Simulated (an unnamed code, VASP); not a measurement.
# SrCa3F8 at 5 levels of theory: results, times and hardware

The system is a crystal of composition SrCa3F8. A run at the HSE06 level (12 atoms, 2×2×4 k mesh) needed 35 s in the unnamed code, on one NVIDIA H100 GPU and 2 threads of an AMD EPYC 7R13 (Zen 3).

Cell: 12 atoms, space group Cmmm, edges of 6.777, 6.777 and 3.909 Å, angles of 90°, 90° and 109.6°, 14.09 Å³ per atom. Single points with forces, stress and bands on a path, computed with the unnamed code. Settings: no spin polarisation. Each one ran with one NVIDIA H100 GPU and 2 threads of an AMD EPYC 7R13 (Zen 3).
- PBE (plane waves to 420 eV with PAW; 4×4×6 mesh): 15 s; gap 7.13 eV, pressure 3.1 GPa, largest force 0.022 eV/Å
- r²SCAN (plane waves to 500 eV with PAW; 4×4×6 mesh): 12 s; gap 7.76 eV, pressure 0.0 GPa, largest force 0.004 eV/Å
- HSE06 (plane waves to 420 eV with PAW; 2×2×4 mesh; also fields on a grid): 35 s; gap 9.19 eV, pressure 1.2 GPa, largest force 0.034 eV/Å
- PBE0 (plane waves to 420 eV with PAW; 2×2×4 mesh): 36 s; gap 9.96 eV, pressure 1.0 GPa, largest force 0.033 eV/Å

No ratio to PBE is drawn for r²SCAN, HSE06 or PBE0, since the runs differ in settings.

Starting cell: 12 atoms, space group Cmmm, edges of 6.862, 6.862 and 3.959 Å, angles of 90°, 90° and 109.6°, 14.64 Å³ per atom. Relaxations of cell and atoms, run with VASP 6.6.1. Settings: a 4×4×6 k mesh; no spin polarisation.
- PBEsol (plane waves to 600 eV with PAW (Ca_sv, F, Sr_sv)): relaxed volume 13.96 Å³/atom, gap 6.98 eV
- r²SCAN (plane waves to 660 eV with PAW (Ca_sv, F, Sr_sv)): relaxed volume 14.15 Å³/atom, gap 7.74 eV

r²SCAN includes a first relaxation with PBE.

Each step of the r²SCAN (VASP) run was launched with `mpirun -np 1 vasp_std > vasp.out`.

Times are wall-clock times, each measured once on a host shared with other jobs, which makes it rough. Other jobs may have used the GPU too. The unnamed code was a development build of December 2026, and later builds may differ in speed. Gaps are read on the k mesh, which can miss the band edges. Results belong to these settings; their convergence is not shown here.
